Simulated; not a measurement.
# How long does r²SCAN take for VAl4N2?

The system is a crystal of composition VAl4N2. A run at the r²SCAN level (7 atoms, 12×12×4 k mesh) needed 31 s, on 1 thread of an Intel Xeon Platinum 8259CL (Cascade Lake). Every run below took under a minute.

Cell: 7 atoms, space group P-3m1, edges of 3.000, 3.000 and 12.078 Å, angles of 90°, 90° and 120°, 13.45 Å³ per atom. Single points with forces and stress, computed with an electronic-structure code. Settings: no spin polarisation. Hardware for each run: 1 thread of an Intel Xeon Platinum 8259CL (Cascade Lake).

| Method | Basis | k mesh | Gap (eV) | Pressure (GPa) | Largest force (eV/Å) | Wall time |
| --- | --- | --- | --- | --- | --- | --- |
| PBE | PAW, 420 eV | 12×12×2 | none | 0.0 | 0.030 | 8.0 s |
| r²SCAN | PAW, 500 eV | 12×12×4 | none | −3.1 | 0.204 | 31 s |

No cost ratio is given, since the runs differ in settings.

The r²SCAN run was launched with `dft run input.yaml --threads 1 --pin off --max-ram 2560MiB --backend cpu --events-out ev --progress --plain --runs-dir out`.

Each time is the wall time of a single run on a host shared with other jobs, which makes it rough. The program was a development build of December 2026, and later builds may differ in speed. Results belong to these settings; their convergence is not shown here.
